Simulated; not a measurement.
# The cost of calculations on C5H7NSi2

C5H7NSi2 (SMILES N#CC1=C[SiH]([SiH3])C=C1) has 15 atoms, and is taken here as neutral and with spin multiplicity 1. A run at the r²SCAN-D4/def2-SVP level (155 basis functions) needed 2.5 s, on 2 threads of an Intel Xeon at 2.7 GHz. Every run below took under ten seconds.

Neighbour distances include: Si–Si 2.32 Å, Si–C 1.89 Å, C–N 1.15 Å, C–C 1.34 to 1.46 Å. Single points, computed with an electronic-structure code. Each one ran with 2 threads of an Intel Xeon at 2.7 GHz.

| Method | Basis | Energy (hartree) | HOMO–LUMO gap (eV) | Wall time | Notes |
| --- | --- | --- | --- | --- | --- |
| r²SCAN-D4 | def2-SVP (155 functions) | −827.85505 | 3.35 | 2.5 s | no search from other starts |
| HF | STO-3G (55 functions) | −816.00313 | – | 0.51 s |  |

No cost ratio is given, since the runs differ in settings.

The r²SCAN-D4/def2-SVP run was launched with `dft run input.yaml --threads 2 --pin off --max-ram 5220MiB --events-out events.jsonl --progress --plain --runs-dir runs`.

Times are wall-clock times, each measured once on a host shared with other jobs, which makes it rough. The times of the program are those of a development build of December 2026. Unless noted, its times include a search for a lower state from other starts. The results hold for the settings shown, and need not be converged.
